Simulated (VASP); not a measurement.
How long does r²SCAN take for I?

The system is a crystal of composition I. A run at the r²SCAN level (2 atoms, 8×8×8 k mesh) needed 2.6 min in VASP, with 1 MPI rank on an Intel Xeon.

Cell: 2 atoms, space group Fd-3m, edges of 5.517 Å, angles of 60°, 59.36 Å³ per atom. Single points with fields on a grid, computed with VASP 6.6.1. Settings: plane waves to 520 eV with PAW (I); no spin polarisation.

Method  k mesh    Gap (eV)  Pressure (GPa)  Wall time  Hardware
PBE     24×24×24  none      0.2             6.3 min    1 MPI rank, AMD EPYC (Zen 5)
r²SCAN  8×8×8     none      0.2             2.6 min    1 MPI rank, Intel Xeon

No ratio is drawn from the two times, since the runs differ in hardware and settings. The time of r²SCAN includes a first step with PBE, which took 30 s.

Starting cell: 2 atoms, space group Fd-3m, edges of 5.251 Å, angles of 60°, 51.19 Å³ per atom. Relaxation of cell and atoms, run with VASP 6.6.1. Settings: plane waves to 600 eV with PAW (I); a 14×14×14 k mesh; no spin polarisation. r²SCAN took 25 min with 1 MPI rank on an Intel Xeon. Result: relaxed volume 59.80 Å³/atom, no gap.

The time of r²SCAN includes a first step with PBE, which took 82 s.

Each step of the r²SCAN (single point) run was launched with:
    mpirun -np 1 vasp_std > vasp.out

Each time is the wall time of a single run on a host shared with other jobs, which makes it rough. The results hold for the settings shown, and need not be converged.
